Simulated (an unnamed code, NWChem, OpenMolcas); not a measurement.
How long does CCSD(T) take for AlIF2?

AlIF2 (SMILES [F][Al]([F])[I]) has 4 atoms, and is taken here as neutral and with spin multiplicity 1. A run at the CCSD(T)/def2-QZVPP level (266 basis functions) needed 3.3 s in the unnamed code, on one NVIDIA H100 GPU and 2 threads of an AMD EPYC 7R13 (Zen 3).

Neighbour distances: Al–I 2.43 Å, Al–F 1.63 Å. Single points, run with the unnamed code. Settings: core potential.

Method     Basis                       Energy (hartree)  Correlation energy (hartree)  HOMO–LUMO gap (eV)  Dipole (D)  Wall time  Hardware                                            Notes
BLYP-D4    def2-TZVPP (154 functions)  −740.08519        –                             4.65                –           1.2 s      2 threads, AMD EPYC 7R13 (Zen 3)
revPBE-D4  def2-TZVPP (154 functions)  −740.05894        –                             4.89                –           1.1 s      2 threads, AMD EPYC 7R13 (Zen 3)
B97M-V     def2-TZVPP (154 functions)  −739.99158        –                             5.36                –           3.7 s      2 threads, AMD EPYC 7R13 (Zen 3)
r²SCAN-D4  def2-TZVPP (154 functions)  −740.15200        –                             5.54                1.03        2.5 s      2 threads, AMD EPYC 7R13 (Zen 3)                    also forces
HSE06-D4   def2-TZVPP (154 functions)  −739.83512        –                             6.05                –           1.9 s      2 threads, AMD EPYC 7R13 (Zen 3)
PBE0-D4    def2-TZVPP (154 functions)  −739.85062        –                             6.82                –           1.7 s      2 threads, AMD EPYC 7R13 (Zen 3)
ωB97X-V    def2-TZVPP (154 functions)  −740.01820        –                             11.07               –           3.6 s      2 threads, AMD EPYC 7R13 (Zen 3)
PBE-QIDH   def2-TZVPP (154 functions)  −739.59038        –                             –                   –           2.9 s      2 threads, AMD EPYC 7R13 (Zen 3)                    11 frozen orbitals
RPA@PBE    def2-TZVPP (154 functions)  −739.18922        −1.45569                      –                   –           3.6 s      2 threads, AMD EPYC 7R13 (Zen 3)                    11 frozen orbitals
CCSD(T)    def2-TZVPP (154 functions)  −738.84307        −1.06087                      –                   –           1.9 s      1 × NVIDIA H100 + 2 threads, AMD EPYC 7R13 (Zen 3)  11 frozen orbitals
CCSD(T)    def2-QZVPP (266 functions)  −739.07278        −1.27179                      –                   –           3.3 s      1 × NVIDIA H100 + 2 threads, AMD EPYC 7R13 (Zen 3)  11 frozen orbitals

At the same numerical settings on the same kind of machine, B97M-V/def2-TZVPP took about 3.1 times as long as BLYP-D4/def2-TZVPP, PBE0-D4/def2-TZVPP about 1.4 times and PBE-QIDH/def2-TZVPP about 2.4 times. No ratio to BLYP-D4/def2-TZVPP is drawn for some of the others, because of different hardware or settings or possibly different loads on the hosts.

Neighbour distances: Al–I 2.43 Å, Al–F 1.63 Å. Single points, run with OpenMolcas 26.06. Each run used 1 thread of an Arm Neoverse V2.

Method  Basis                    Energy (hartree)  Correlation energy (hartree)  HOMO–LUMO gap (eV)  Dipole (D)  Notes
HF      def2-SVP (72 functions)  −737.42497        –                             12.49               0.83        core potential; also forces
PBE0    def2-SVP (72 functions)  −739.49431        –                             6.87                0.86        core potential; also forces
MP2     def2-SVP (72 functions)  −737.96909        −0.54412                      –                   –           11 frozen orbitals; core potential
CISD    ANO-R1 (89 functions)    −7552.74085       −0.72456                      –                   –           25 frozen orbitals; DKH2
CCSD    def2-SVP (72 functions)  −737.98014        −0.55518                      –                   –           11 frozen orbitals; core potential

MP2/def2-SVP gives 98 % of the correlation energy of CCSD/def2-SVP.

The geometry is the same as just above. Single points, run with NWChem 7.3.0. Hardware for each run: 1 thread of an Intel Xeon 6975P-C (Granite Rapids).

Method  Basis                    Energy (hartree)  Correlation energy (hartree)  HOMO–LUMO gap (eV)  Dipole (D)  Notes
SVWN5   STO-3G                   −7280.79232       –                             –                   –
PBE0    def2-SVP (72 functions)  −739.49431        –                             6.87                0.86        core potential; also forces
MP2     def2-SVP (72 functions)  −737.96909        −0.54412                      –                   –           11 frozen orbitals; core potential; also forces
CCSD    def2-SVP (72 functions)  −737.98014        −0.55518                      –                   –           11 frozen orbitals; core potential

No ratio to SVWN5/STO-3G is drawn for PBE0/def2-SVP, MP2/def2-SVP or CCSD/def2-SVP, since the runs differ in settings. MP2/def2-SVP gives 98 % of the correlation energy of CCSD/def2-SVP.

The CCSD(T)/def2-QZVPP run was launched with:
    dft run in.yaml --threads 2 --pin off --events-out ev --progress --plain --max-ram 31744MiB --backend cuda --devices 0, --max-vram 18GiB

Times are wall-clock times, each measured once on a host shared with other jobs, which makes it rough. Other jobs may have used the GPU too. The times of the unnamed code are those of a development build of December 2026. Unless noted, its times include a search for a lower state from other starts. The results hold for the settings shown, and need not be converged.
